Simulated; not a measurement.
# What r²SCAN and CCSD(T) cost for CHPS

CHPS (SMILES C1=PS1) has 4 atoms, and is taken here as neutral and with spin multiplicity 1. A run at the CCSD(T)/def2-TZVPP level (129 basis functions) finished in 5.1 s, on 2 threads of an Arm Neoverse V2. Every run below took under ten seconds.

Neighbour distances: P–S 2.25 Å, C–S 1.74 Å, C–P 1.65 Å, C–H 1.07 Å. Single points, run with an electronic-structure code. Each one ran with 2 threads of an Arm Neoverse V2.

| Method | Basis | Energy (hartree) | Wall time | Notes |
| --- | --- | --- | --- | --- |
| r²SCAN-D4 | def2-SVP (55 functions) | −777.84826 | 0.66 s | no search from other starts |
| HF | STO-3G (24 functions) | −767.96264 | 0.06 s |  |

No ratio is drawn from the two times, since the runs differ in settings.

Another geometry was used too. Neighbour distances: P–S 2.25 Å, C–S 1.74 Å, C–P 1.64 Å, C–H 1.08 Å. Single point, run with an electronic-structure code. Settings: def2-TZVPP (129 functions). CCSD(T) (11 frozen orbitals) took 5.1 s on 2 threads of an Arm Neoverse V2. Result: energy −777.20932 hartree, correlation energy −0.53003 hartree.

The CCSD(T)/def2-TZVPP run was launched with `dft run input.yaml --threads 2 --pin off --max-ram 4350MiB --events-out events.jsonl --progress --plain --runs-dir runs`.

Each time is the wall time of a single run on a shared host, where other jobs can slow it. The times of the program are those of a development build of December 2026. Unless noted, its times include a search for a lower state from other starts. The results hold for the settings shown, and need not be converged.
